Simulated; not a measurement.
Timings for C4H6O: PBE, CCSD(T) and more

C4H6O (SMILES CC1=C(O)C1) has 11 atoms, and is taken here as neutral and with spin multiplicity 1. A run at the CCSD(T)/def2-TZVPP level (239 basis functions) finished in 96 s, on 4 threads of an Arm Neoverse V2. Every run below took under five minutes.

Neighbour distances: C–O 1.33 Å, C–C 1.29 to 1.53 Å, O–H 0.96 Å, C–H 1.09 Å. Single points, computed with an electronic-structure code. Hardware for each run: 4 threads of an Arm Neoverse V2.

Method     Basis                       Energy (hartree)  Correlation energy (hartree)  HOMO–LUMO gap (eV)  Dipole (D)  Wall time  Notes
PBE-D4     def2-TZVPP (239 functions)  −230.97901        –                             4.77                2.08        1.8 s      also forces
r²SCAN-D4  def2-TZVPP (239 functions)  −231.12512        –                             5.70                2.11        3.1 s      also forces
B3LYP-D4   def2-TZVPP (239 functions)  −231.27317        –                             6.23                2.10        2.6 s      also forces
PBE0-D4    def2-TZVPP (239 functions)  −230.99422        –                             6.81                –           1.7 s
ωB97X-V    def2-TZVPP (239 functions)  −231.18542        –                             11.00               –           4.6 s
B2PLYP     def2-TZVPP (239 functions)  −231.06220        –                             –                   –           3.4 s      5 frozen orbitals
MP2        def2-QZVPP (465 functions)  −230.78117        −0.95280                      –                   –           22 s       5 frozen orbitals
CCSD(T)    def2-TZVPP (239 functions)  −230.77860        −0.96049                      –                   –           96 s       5 frozen orbitals

With matching settings and hardware, r²SCAN-D4/def2-TZVPP took about 1.7 times as long as PBE-D4/def2-TZVPP, and B3LYP-D4/def2-TZVPP about 1.4 times. No ratio to PBE-D4/def2-TZVPP is drawn for the other higher levels, since the runs differ in settings.

The CCSD(T)/def2-TZVPP run was launched with:
    dft run in.yaml --threads 4 --pin off --events-out ev --progress --plain --max-ram 10444MiB

Times are wall-clock times, each measured once on a shared host, where other jobs can slow it. The program was a development build of December 2026, and later builds may differ in speed. Unless noted, its times include a search for a lower state from other starts. Results belong to these settings; their convergence is not shown here.
